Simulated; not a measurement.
How long does CCSDT(Q) take for BN2?

BN2 has 3 atoms, and is taken here as neutral and with spin multiplicity 4, which need not be its ground state. A run at the CCSDT(Q)/cc-pVDZ level (42 basis functions) needed 84 s, on 1 thread of an AMD EPYC. Every run below took under five minutes.

Neighbour distances: N–N 1.17 Å, B–N 1.31 Å. Single points, computed with an electronic-structure code. Settings: cc-pVDZ (42 functions). Each one ran with 1 thread of an AMD EPYC.

Method          Energy (hartree)  Correlation energy (hartree)  Wall time  Notes
LDA             −133.04173        –                             0.88 s     unrestricted
PBE             −134.05216        –                             1.6 s      unrestricted
r²SCAN          −134.14729        –                             3.4 s      unrestricted
HF              −133.49508        –                             1.4 s      unrestricted
B3LYP           −134.20545        –                             2.0 s      unrestricted
PBE0            −134.05116        –                             1.9 s      unrestricted
ωB97M-V         −134.15972        –                             6.0 s      unrestricted
B2PLYP          −134.07414        –                             2.4 s      3 frozen orbitals; unrestricted
MP2             −133.80701        −0.31193                      1.4 s      no frozen orbitals; unrestricted; also forces
RPA@PBE         −133.98975        −0.53162                      2.6 s      3 frozen orbitals; unrestricted
SC-NEVPT2(3,5)  −133.81807        –                             1.9 s      frozen core; restricted open-shell
CCSD            −133.83304        −0.33795                      2.9 s      3 frozen orbitals; unrestricted
CCSD(T)         −133.84627        −0.35119                      3.8 s      3 frozen orbitals; unrestricted
CCSDT(Q)        −133.84916        −0.35407                      84 s       3 frozen orbitals; unrestricted

No ratio to PBE is drawn for the higher levels, because of different settings or searches for a lower state. ⟨S²⟩ of the unrestricted determinant reaches 4.00, against 3.75 for a pure spin state. CCSDT(Q) lies 2.89 millihartree below CCSD(T).

The CCSDT(Q) run was launched with:
    dft run in.yaml --threads 1 --pin off --events-out ev --progress --plain --max-ram 2393MiB

Times are wall-clock times, each measured once on a host shared with other jobs, which makes it rough. The times of the program are those of a development build of December 2026. Unless noted, its times include a search for a lower state from other starts. The results hold for the settings shown, and need not be converged.
